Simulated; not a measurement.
# Timings for Hg3C: PBE and r²SCAN

The system is a crystal of composition Hg3C. A run at the r²SCAN level (8 atoms, 6×6×6 k mesh) needed 41 s, on 1 thread of an Intel Xeon Platinum 8259CL (Cascade Lake). Every run below took under five minutes.

Starting cell: 8 atoms, space group P-31m, edges of 5.998, 5.998 and 5.110 Å, angles of 90°, 90° and 120°, 19.90 Å³ per atom. Relaxation of cell and atoms, computed with an electronic-structure code. Settings: plane waves to 420 eV with PAW; a 6×6×6 k mesh; no spin polarisation. PBE took 2.5 min on 1 thread of an Intel Xeon Platinum 8259CL (Cascade Lake). Result: relaxed volume 20.31 Å³/atom, no gap.

Another cell: 8 atoms, space group P-31m, edges of 6.157, 6.157 and 4.948 Å, angles of 90°, 90° and 120°, 20.31 Å³ per atom. Single point with forces and stress, computed with an electronic-structure code. Settings: plane waves to 500 eV with PAW; a 6×6×6 k mesh; no spin polarisation. r²SCAN took 41 s on 1 thread of an Intel Xeon Platinum 8259CL (Cascade Lake). Result: no gap, pressure −2.2 GPa, largest force 0.048 eV/Å.

The r²SCAN run was launched with `dft run input.yaml --threads 1 --pin off --max-ram 2560MiB --backend cpu --events-out ev --progress --plain --runs-dir out`.

Times are wall-clock times, each measured once on a host shared with other jobs, which makes it rough. The program was a development build of December 2026, and later builds may differ in speed. The results hold for the settings shown, and need not be converged.
